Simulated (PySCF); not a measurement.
# PbHO2: results and run times by method

PbHO2 has 4 atoms, and is taken here with a charge of +1 and with spin multiplicity 1. A run at the ωB97X level (59 basis functions) took 3.0 s in PySCF, on 2 threads of an Arm Neoverse N1, building on an earlier run. Every run below took under ten seconds.

Neighbour distances: Pb–O 1.89 to 2.01 Å, O–H 0.98 Å. Single points with forces, run with PySCF 2.14.0. Settings: Pb def2-SVP with ECP60, O def2-SVP, H def2-SVP (59 functions); density fitting; started from an earlier run. Each one ran with 2 threads of an Arm Neoverse N1.

| Method | Energy (hartree) | HOMO–LUMO gap (eV) | Wall time |
| --- | --- | --- | --- |
| BLYP | −343.36603 | 1.84 | 2.6 s |
| ωB97X | −343.36356 | 9.00 | 3.0 s |

No ratio is drawn from the two times, because of a start from an earlier run.

The ωB97X run was launched with `OMP_NUM_THREADS=2 python run.py`.

Each time is the wall time of a single run on a shared host, where other jobs can slow it. Results belong to these settings; their convergence is not shown here.
